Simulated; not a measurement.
How long does r²SCAN take for C5H8OS2?

C5H8OS2 (SMILES CC(=S)COC(C)=S) has 16 atoms, and is taken here as neutral and with spin multiplicity 1. A run at the r²SCAN-D4/def2-SVP level (160 basis functions) needed 2.1 s, on 4 threads of an Arm Neoverse V2. Every run below took under ten seconds.

Neighbour distances: C–S 1.62 to 1.63 Å, C–O 1.33 to 1.42 Å, C–C 1.48 to 1.50 Å, C–H 1.09 to 1.10 Å. Single points, computed with an electronic-structure code. Each run used 4 threads of an Arm Neoverse V2.

Method     Basis                     Energy (hartree)  Wall time  Notes
r²SCAN-D4  def2-SVP (160 functions)  −1066.27656       2.1 s      no search from other starts
HF         STO-3G (56 functions)     −1051.80501       0.24 s

No cost ratio is given, since the runs differ in settings.

The r²SCAN-D4/def2-SVP run was launched with:
    dft run input.yaml --threads 4 --pin off --max-ram 7830MiB --events-out events.jsonl --progress --plain --runs-dir runs

Times are wall-clock times, each measured once on a host shared with other jobs, which makes it rough. The times of the program are those of a development build of December 2026. Unless noted, its times include a search for a lower state from other starts. Results belong to these settings; their convergence is not shown here.
